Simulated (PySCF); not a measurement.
# The cost of calculations on C8H8S

C8H8S (SMILES SC1Cc2ccccc21) has 17 atoms, and is taken here as neutral and with spin multiplicity 1. An NMR calculation at the PBE0/pcSseg-1 level (200 basis functions) needed 40 s in PySCF, on 1 thread of an Arm Neoverse V1. Every run below took under a minute.

Neighbour distances: C–S 1.83 Å, C–C 1.37 to 1.55 Å, S–H 1.33 Å, C–H 1.08 to 1.09 Å. NMR calculations, computed with PySCF 2.14.0 (with in-house routines). Settings: density fitting. Hardware for each run: 1 thread of an Arm Neoverse V1.
- OPBE (6-31G*, 146 functions): 31 s; mean C shielding 95.6 ppm, mean H shielding 27.12 ppm, HOMO–LUMO gap 4.23 eV
- PBE0 (pcSseg-1, 200 functions; also field gradients and fields on a grid): 40 s; mean C shielding 73.8 ppm, mean H shielding 26.25 ppm, HOMO–LUMO gap 6.17 eV

No cost ratio is given, since the runs differ in settings.

Times are wall-clock times, each measured once on a shared host, where other jobs can slow it. The results hold for the settings shown, and need not be converged.
